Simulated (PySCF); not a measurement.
# C7H9Cl: results and run times by method

C7H9Cl (SMILES ClC1=CC2CCC1C2) has 17 atoms, and is taken here as neutral and with spin multiplicity 1. An NMR calculation at the PBE0/pcSseg-1 level (188 basis functions) needed 32 s in PySCF, on 1 thread of an Arm Neoverse V2.

Neighbour distances: C–Cl 1.71 Å, C–C 1.33 to 1.55 Å, C–H 1.07 to 1.09 Å. NMR calculations, computed with PySCF 2.14.0 (with in-house routines). Settings: density fitting. Hardware for each run: 1 thread of an Arm Neoverse V2.
- BP86 (IGLO-II, 243 functions; also field gradients and a triplet excitation): 54 s; mean C shielding 112.6 ppm, mean H shielding 29.75 ppm, HOMO–LUMO gap 4.83 eV
- LC-ωPBE (MINI, 53 functions): 10 s; mean C shielding 167.2 ppm, mean H shielding 28.48 ppm, HOMO–LUMO gap 12.37 eV
- PBE0 (pcSseg-1, 188 functions; also field gradients): 32 s; mean C shielding 115.8 ppm, mean H shielding 29.47 ppm, HOMO–LUMO gap 6.99 eV

No ratio to BP86/IGLO-II is drawn for LC-ωPBE/MINI or PBE0/pcSseg-1, since the runs differ in settings.

Each time is the wall time of a single run on a host shared with other jobs, which makes it rough. Results belong to these settings; their convergence is not shown here.
